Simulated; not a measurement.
# GaB2H6O2 at 2 levels of theory: results, times and hardware

GaB2H6O2 has 11 atoms, and is taken here with a charge of +1 and with spin multiplicity 1. A run at the r²SCAN-D4/def2-SVP level (118 basis functions) finished in 2.5 s, on 2 threads of an Arm Neoverse V2.

Neighbour distances include: Ga–O 2.26 to 2.31 Å, B–O 1.38 Å, B–B 1.64 Å, O–H 0.96 to 0.97 Å. Single points, run with an electronic-structure code. Hardware for each run: 2 threads of an Arm Neoverse V2.
- r²SCAN-D4 (def2-SVP, 118 functions; no search from other starts): 2.5 s; energy −2127.86469 hartree, HOMO–LUMO gap 4.37 eV
- HF (STO-3G, 44 functions): 0.91 s; energy −2100.62429 hartree

No cost ratio is given, since the runs differ in settings.

The r²SCAN-D4/def2-SVP run was launched with `dft run input.yaml --threads 2 --pin off --max-ram 4350MiB --events-out events.jsonl --progress --plain --runs-dir runs`.

Times are wall-clock times, each measured once on a host shared with other jobs, which makes it rough. The program was a development build of December 2026, and later builds may differ in speed. Unless noted, its times include a search for a lower state from other starts. The results hold for the settings shown, and need not be converged.
